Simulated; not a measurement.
What B3LYP5 and r²SCAN0 cost for CH3NOSi

CH3NOSi has 7 atoms, and is taken here with a charge of −1 and with spin multiplicity 2. A run at the r²SCAN0-D3(BJ)-ATM/6-31++G** level (94 basis functions) finished in 6.0 s, on 2 threads of an Arm Neoverse V2. Every run below took under ten seconds.

Neighbour distances include: Si–N 1.74 Å, Si–C 1.87 Å, C–O 1.19 Å, C–N 1.36 Å. Single points, run with an electronic-structure code. Settings: unrestricted. Each one ran with 2 threads of an Arm Neoverse V2.

Method              Basis                     Energy (hartree)  Wall time  Notes
B3LYP5              STO-3G (27 functions)     −453.29810        1.3 s      also forces
r²SCAN0-D3(BJ)-ATM  6-31++G** (94 functions)  −459.18523        6.0 s

No cost ratio is given, since the runs differ in settings.

The r²SCAN0-D3(BJ)-ATM/6-31++G** run was launched with:
    dft run in.yaml --threads 2 --pin off --events-out ev --progress --plain --max-ram 4352MiB

Times are wall-clock times, each measured once on a shared host, where other jobs can slow it. The times of the program are those of a development build of December 2026. Unless noted, its times include a search for a lower state from other starts. The results hold for the settings shown, and need not be converged.
